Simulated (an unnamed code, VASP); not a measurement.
# CaPtS3: results and run times by method

The system is a crystal of composition CaPtS3. A relaxation of cell and atoms at the r²SCAN+rVV10 level (10 atoms, 6×6×4 k mesh) took 2.1 h in VASP, with 1 MPI rank on an AMD EPYC (Zen 5).

Starting cell: 10 atoms, space group P6_3/mmc, edges of 6.228, 6.228 and 6.313 Å, angles of 90°, 90° and 120°, 21.21 Å³ per atom. Relaxation of cell and atoms, run with VASP 6.6.1. Settings: plane waves to 600 eV with PAW (Ca_sv, Pt, S); a 6×6×4 k mesh; no spin polarisation. r²SCAN+rVV10 took 2.1 h with 1 MPI rank on an AMD EPYC (Zen 5). Result: relaxed volume 21.60 Å³/atom, gap 0.47 eV.

The time of r²SCAN+rVV10 includes a first step with PBE, which took 3.5 min.

Starting cell: 10 atoms, space group P6_3/mmc, edges of 6.937, 6.937 and 6.180 Å, angles of 90°, 90° and 120°, 25.75 Å³ per atom. Relaxation of cell and atoms, computed with the unnamed code. Settings: plane waves to 420 eV with PAW; a 6×6×6 k mesh; no spin polarisation; PBEsol. Result: relaxed volume 21.21 Å³/atom, gap 0.10 eV.

Each step of the r²SCAN+rVV10 run was launched with `mpirun -np 1 vasp_std > vasp.out`.

Each time is the wall time of a single run on a host shared with other jobs, which makes it rough. Gaps are read on the k mesh, which can miss the band edges. Results belong to these settings; their convergence is not shown here.
